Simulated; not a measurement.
# C2CuF6: results and run times by method

C2CuF6 has 9 atoms, and is taken here with a charge of −1 and with spin multiplicity 1. A run at the RPA@PBE/def2-SVPD level (212 basis functions) took 6.5 s, on 4 threads of an AMD EPYC 7R43 (Zen 3), building on an earlier run. Every run below took under ten seconds.

Neighbour distances: Cu–C 1.94 Å, C–F 1.41 Å. Single points, computed with an electronic-structure code. Settings: no search from other starts. Each one ran with 4 threads of an AMD EPYC 7R43 (Zen 3).
- PBE-D4 (def2-SVPD, 212 functions; started from an earlier run): 2.5 s; energy −2314.33137 hartree, HOMO–LUMO gap 4.25 eV
- r²SCAN-D4 (def2-TZVPD, 362 functions; started from an earlier run): 7.0 s; energy −2315.91828 hartree, HOMO–LUMO gap 4.55 eV
- HF (STO-3G, 58 functions): 1.6 s; energy −2283.21406 hartree, HOMO–LUMO gap 6.60 eV
- PBE0-D4 (def2-SVPD, 212 functions; started from an earlier run): 3.7 s; energy −2314.30206 hartree, HOMO–LUMO gap 6.28 eV
- MP2 (def2-SVPD, 212 functions; 17 frozen orbitals; started from an earlier run): 4.2 s; energy −2312.41370 hartree, correlation energy −1.80264 hartree
- RPA@PBE (def2-SVPD, 212 functions; 17 frozen orbitals; started from an earlier run): 6.5 s; energy −2313.03746 hartree, correlation energy −2.55831 hartree

No ratio to PBE-D4/def2-SVPD is drawn for the higher levels, because of different settings or a start from an earlier run. The highest filled level lies above zero in at least one run, where the extra charge is then held only by the finite basis.

The RPA@PBE/def2-SVPD run was launched with `dft run in.yaml --threads 4 --pin off --events-out ev --progress --plain --max-ram 4787MiB`.

Times are wall-clock times, each measured once on a host shared with other jobs, which makes it rough. The program was a development build of December 2026, and later builds may differ in speed. The results hold for the settings shown, and need not be converged.
